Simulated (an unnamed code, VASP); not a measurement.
# What PBE0 cost for PtCu3N

The system is a crystal of composition PtCu3N. A run at the PBE0 level (5 atoms, 3×3×3 k mesh) took 14 min in VASP, with 1 MPI rank on an Intel Xeon Platinum 8488C (Sapphire Rapids).

Cell: 5 atoms, space group Pm-3m, edges of 3.944 Å, angles of 90°, 12.27 Å³ per atom. Single point with populations and fields on a grid, run with VASP 6.6.1. Settings: plane waves to 520 eV with PAW (Cu, N, Pt); a 3×3×3 k mesh; spin-polarised. PBE0 took 14 min with 1 MPI rank on an Intel Xeon Platinum 8488C (Sapphire Rapids). Result: gap 1.30 eV, pressure −10.1 GPa.

The time of PBE0 includes a first step with PBE, which took 24 s.

Another cell: 5 atoms, space group Pm-3m, edges of 3.943 Å, angles of 90°, 12.26 Å³ per atom. Single point with forces, stress, bands on a path, DOS, Bader charges, populations and fields on a grid, computed with the unnamed code. Settings: plane waves to 420 eV with fully relativistic PAW; a 9×9×9 k mesh; noncollinear spin; started from an earlier run; PBEsol+SOC. Result: no gap, pressure −14.7 GPa.

Each step of the PBE0 run was launched with `mpirun -np 1 vasp_std > vasp.out`.

Each time is the wall time of a single run on a host shared with other jobs, which makes it rough. The unnamed code was a development build of December 2026. Gaps are read on the k mesh, which can miss the band edges. Some runs may not have reached the lowest state. Results belong to these settings; their convergence is not shown here.
